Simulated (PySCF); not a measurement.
Timings for C2H9Al2ClO2: CAM-B3LYP and PBE0

C2H9Al2ClO2 has 16 atoms, and is taken here as neutral and with spin multiplicity 1. An NMR calculation at the PBE0/pcSseg-1 level (185 basis functions) took 45 s in PySCF, on 1 thread of an Arm Neoverse N1.

Neighbour distances include: Al–Cl 2.12 Å, Al–Al 2.83 Å, Al–O 1.84 to 1.87 Å, C–O 1.41 Å. TDDFT calculation with polarisability, computed with PySCF 2.14.0 (with in-house routines). Settings: def2-SVPD (233 functions); density fitting; continuum solvent, chloroform. CAM-B3LYP (6 singlets) took 90 s on 1 thread of an Arm Neoverse N1. Result: lowest singlet excitation 6.64 eV, HOMO–LUMO gap 9.99 eV.

The geometry is the same as above. NMR calculation, computed with PySCF 2.14.0 (with in-house routines). Settings: pcSseg-1 (185 functions); density fitting; continuum solvent, tetrahydrofuran. PBE0 took 45 s on 1 thread of an Arm Neoverse N1. Result: mean C shielding 132.7 ppm, mean H shielding 27.43 ppm, HOMO–LUMO gap 7.95 eV.

Times are wall-clock times, each measured once on a host shared with other jobs, which makes it rough. Results belong to these settings; their convergence is not shown here.
